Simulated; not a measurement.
# How long does r²SCAN take for In7GaP8?

The system is a periodic cell of composition In7GaP8. A run at the r²SCAN level (64 atoms, 1×1×1 shifted k mesh) took 20 s, on one NVIDIA H100 GPU and 4 threads of an AMD EPYC 7R13 (Zen 3).

Cell: 64 atoms, edges of 11.646 Å, angles of 90°, 24.68 Å³ per atom. Single point with forces, populations and analysis of states, computed with an electronic-structure code. Settings: plane waves to 500 eV with PAW; a 1×1×1 shifted k mesh; no spin polarisation; symmetry off. r²SCAN took 20 s on one NVIDIA H100 GPU and 4 threads of an AMD EPYC 7R13 (Zen 3). Result: gap 2.06 eV, largest force 0.049 eV/Å.

Starting cell: 64 atoms, space group P1, edges of 11.651 Å, angles of 90°, 24.71 Å³ per atom. Relaxation of the atoms and part of the cell, computed with an electronic-structure code. Further output: populations. Settings: plane waves to 420 eV with PAW; a 1×1×1 shifted k mesh; no spin polarisation; symmetry off. PBEsol took 33 s on one NVIDIA H100 GPU and 4 threads of an AMD EPYC 7R13 (Zen 3). Result: relaxed volume 24.68 Å³/atom, gap 1.60 eV.

The r²SCAN run was launched with `dft run in.yaml --threads 4 --pin off --max-ram 61750MiB --runs-dir r --events-out ev --progress --plain --backend cuda --devices 0, --max-vram 37GiB`.

Each time is the wall time of a single run on a host shared with other jobs, which makes it rough. Other jobs may have used the GPU too. The times of the program are those of a development build of December 2026. Gaps are read on the k mesh, which can miss the band edges. The results hold for the settings shown, and need not be converged.
